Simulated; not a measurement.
# GeH5OCl: results and run times by method

GeH5OCl has 8 atoms, and is taken here as neutral and with spin multiplicity 1. A run at the CCSD(T)/def2-TZVPP level (191 basis functions) finished in 53 s, on 4 threads of an Arm Neoverse V1.

Neighbour distances: Ge–O 1.80 Å, Ge–H 1.53 to 1.54 Å, Cl–H 1.31 Å, O–H 0.96 Å. No bond of normal length joins GeH4O and HCl, which come within 1.74 Å. The geometry need not be a minimum. Single points, run with an electronic-structure code. Hardware for each run: 4 threads of an Arm Neoverse V1.

| Method | Basis | Energy (hartree) | Correlation energy (hartree) | HOMO–LUMO gap (eV) | Wall time | Notes |
| --- | --- | --- | --- | --- | --- | --- |
| LDA | def2-TZVPP (191 functions) | −2610.26934 | – | – | 0.80 s |  |
| PBE-D4 | def2-TZVPP (191 functions) | −2614.91296 | – | – | 1.3 s |  |
| B97M-V | def2-TZVPP (191 functions) | −2614.97379 | – | – | 5.0 s |  |
| r²SCAN-D4 | def2-TZVPP (191 functions) | −2615.42467 | – | – | 2.7 s |  |
| HF | STO-3G (37 functions) | −2583.07683 | – | – | 0.10 s |  |
| B3LYP-D4 | def2-TZVPP (191 functions) | −2615.58009 | – | – | 1.6 s |  |
| PBE0-D4 | def2-TZVPP (191 functions) | −2615.00755 | – | 7.99 | 1.9 s |  |
| ωB97M-V | def2-TZVPP (191 functions) | −2615.32329 | – | – | 6.0 s |  |
| B2PLYP | def2-TZVPP (191 functions) | −2614.95245 | – | – | 3.1 s | 15 frozen orbitals |
| MP2 | def2-QZVPP (366 functions) | −2613.79540 | −1.02654 | – | 11 s | 15 frozen orbitals |
| RPA@PBE | def2-TZVPP (191 functions) | −2613.82278 | −1.16774 | – | 2.8 s | 15 frozen orbitals |
| CCSD(T) | def2-TZVPP (191 functions) | −2613.49130 | −0.78181 | – | 53 s | 15 frozen orbitals |

On like hardware and at like settings, B2PLYP/def2-TZVPP took about 2.4 times as long as PBE-D4/def2-TZVPP, RPA@PBE/def2-TZVPP about 2.2 times and CCSD(T)/def2-TZVPP about 41 times. No ratio to PBE-D4/def2-TZVPP is drawn for MP2/def2-QZVPP, since the runs differ in settings.

The CCSD(T)/def2-TZVPP run was launched with `dft run in.yaml --threads 4 --pin off --events-out ev --progress --plain --max-ram 9574MiB`.

Each time is the wall time of a single run on a host shared with other jobs, which makes it rough. The program was a development build of December 2026, and later builds may differ in speed. Unless noted, its times include a search for a lower state from other starts. The results hold for the settings shown, and need not be converged.
